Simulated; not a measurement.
# C2H12Si3: results and run times by method

C2H12Si3 (SMILES C[SiH2]C([SiH3])[SiH3]) has 17 atoms, and is taken here as neutral and with spin multiplicity 3, which need not be its ground state. A run at the PBE0/def2-SVPD level (208 basis functions) took 67 s, on 2 threads of an Intel Xeon Platinum 8488C (Sapphire Rapids). Every run below took under five minutes.

Neighbour distances: Si–C 1.89 to 1.90 Å, Si–H 1.49 Å, C–H 1.10 Å. Single point, computed with an electronic-structure code. Settings: def2-SVPD (208 functions); unrestricted. PBE0 took 67 s on 2 threads of an Intel Xeon Platinum 8488C (Sapphire Rapids). Result: energy −950.85460 hartree.

Another geometry was used too. Neighbour distances: Si–C 1.89 to 1.91 Å, Si–H 1.47 Å, C–H 1.09 Å. Single point, run with an electronic-structure code. Settings: def2-SVP (142 functions); unrestricted; no search from other starts. r²SCAN-D4 took 13 s on 2 threads of an Intel Xeon Platinum 8488C (Sapphire Rapids). Result: energy −951.18835 hartree.

The PBE0/def2-SVPD run was launched with `dft run input.yaml --threads 2 --pin off --max-ram 4350MiB --events-out events.jsonl --progress --plain --runs-dir runs`.

Each time is the wall time of a single run on a shared host, where other jobs can slow it. The program was a development build of December 2026, and later builds may differ in speed. Unless noted, its times include a search for a lower state from other starts. Results belong to these settings; their convergence is not shown here.
